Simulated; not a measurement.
# Timings for NaCuO2: PBE, HSE06 and more

The system is a crystal of composition NaCuO2. A run at the HSE06 level (8 atoms, 6×6×2 k mesh) finished in 4.1 min, on 4 threads of an Intel Xeon at 2.7 GHz. Every run below took under ten minutes.

Cell: 8 atoms, space group Cmcm, edges of 5.521, 5.521 and 6.371 Å, angles of 90°, 90° and 151.5°, 11.57 Å³ per atom. Single points with forces, stress and bands on a path, run with an electronic-structure code. Settings: no spin polarisation. Each one ran with 4 threads of an Intel Xeon at 2.7 GHz.

| Method | Basis | k mesh | Gap (eV) | Pressure (GPa) | Largest force (eV/Å) | Wall time | Notes |
| --- | --- | --- | --- | --- | --- | --- | --- |
| PBE | PAW, 420 eV | 10×10×4 | 0.61 | 5.6 | 0.366 | 11 s |  |
| r²SCAN | PAW, 500 eV | 10×10×4 | 0.97 | 0.0 | 0.000 | 20 s |  |
| HSE06 | PAW, 420 eV | 6×6×2 | 2.73 | −0.4 | 0.314 | 4.1 min | also fields on a grid |
| PBE0 | PAW, 420 eV | 6×6×2 | 3.50 | −0.5 | 0.326 | 4.0 min |  |

No ratio to PBE is drawn for r²SCAN, HSE06 or PBE0, since the runs differ in settings.

Starting cell: 8 atoms, space group Cmc2_1, edges of 6.063, 6.063 and 7.215 Å, angles of 90°, 90° and 153.5°, 14.81 Å³ per atom. Relaxation of cell and atoms, computed with an electronic-structure code. Settings: plane waves to 500 eV with PAW; an 8×8×4 k mesh; no spin polarisation. r²SCAN took 7.2 min on 4 threads of an Intel Xeon at 2.7 GHz. Result: relaxed volume 11.57 Å³/atom, gap 0.96 eV.

The HSE06 run was launched with `dft run input.yaml --threads 4 --pin off --max-ram 5529MiB --backend cpu --events-out ev --progress --plain --runs-dir out`.

Each time is the wall time of a single run on a host shared with other jobs, which makes it rough. The times of the program are those of a development build of December 2026. Gaps are read on the k mesh, which can miss the band edges. Results belong to these settings; their convergence is not shown here.
